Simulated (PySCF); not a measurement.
# C8H4N2Se: results and run times by method

C8H4N2Se (SMILES N#C[Se]c1ccc(C#N)cc1) has 15 atoms, and is taken here as neutral and with spin multiplicity 1. An NMR calculation at the PBE0/pcSseg-1 level (231 basis functions) needed 31 s in PySCF, on 2 threads of an AMD EPYC 9R14 (Zen 4). Every run below took under five minutes.

Neighbour distances: C–Se 1.83 to 1.91 Å, C–N 1.16 Å, C–C 1.39 to 1.43 Å, C–H 1.09 Å. NMR calculations, run with PySCF 2.14.0 (with in-house routines). Settings: density fitting. Each one ran with 2 threads of an AMD EPYC 9R14 (Zen 4).

| Method | Basis | Mean C shielding (ppm) | Mean H shielding (ppm) | HOMO–LUMO gap (eV) | Wall time | Notes |
| --- | --- | --- | --- | --- | --- | --- |
| KT2 | pcSseg-2 (479 functions) | 58.8 | 23.69 | 3.56 | 81 s |  |
| PBE0 | pcSseg-1 (231 functions) | 54.3 | 23.57 | 5.32 | 31 s | also field gradients and fields on a grid |

No cost ratio is given, since the runs differ in settings.

Each time is the wall time of a single run on a host shared with other jobs, which makes it rough. Results belong to these settings; their convergence is not shown here.
